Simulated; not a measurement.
The cost of calculations on NiP2H6Br2

NiP2H6Br2 has 11 atoms, and is taken here as neutral and with spin multiplicity 3, which need not be its ground state. A run at the MP2/def2-TZVP level (251 basis functions) finished in 19 s, on 4 threads of an Intel Xeon Platinum 8488C (Sapphire Rapids), building on an earlier run.

Neighbour distances: Ni–Br 2.36 Å, Ni–P 2.28 Å, P–H 1.43 Å. Single points, computed with an electronic-structure code. Settings: unrestricted; no search from other starts; started from an earlier run. Each one ran with 4 threads of an Intel Xeon Platinum 8488C (Sapphire Rapids).

Method        Basis                      Energy (hartree)  Correlation energy (hartree)  Wall time  Notes
PBE-D4        def2-TZVP (251 functions)  −7341.77502       –                             5.5 s
B97M-V        def2-TZVP (251 functions)  −7341.66978       –                             49 s
r²SCAN-D4     def2-TZVP (251 functions)  −7343.01020       –                             15 s
HF            STO-3G (78 functions)      −7256.97421       –                             2.9 s
B3LYP-D4      def2-TZVP (251 functions)  −7343.25527       –                             19 s
CAM-B3LYP-D4  def2-TZVP (251 functions)  −7343.45163       –                             22 s
PBE0-D4       def2-TZVP (251 functions)  −7342.00222       –                             20 s
B2PLYP        def2-TZVP (251 functions)  −7341.82501       –                             25 s       33 frozen orbitals
MP2           def2-TZVP (251 functions)  −7338.22599       −1.43499                      19 s       33 frozen orbitals

No ratio to PBE-D4/def2-TZVP is drawn for the higher levels, because of a start from an earlier run. ⟨S²⟩ of the unrestricted determinant reaches 2.97, against 2.00 for a pure spin state.

The MP2/def2-TZVP run was launched with:
    dft run in.yaml --threads 4 --pin off --events-out ev --progress --plain --max-ram 8704MiB

Each time is the wall time of a single run on a shared host, where other jobs can slow it. The program was a development build of December 2026, and later builds may differ in speed. The results hold for the settings shown, and need not be converged.
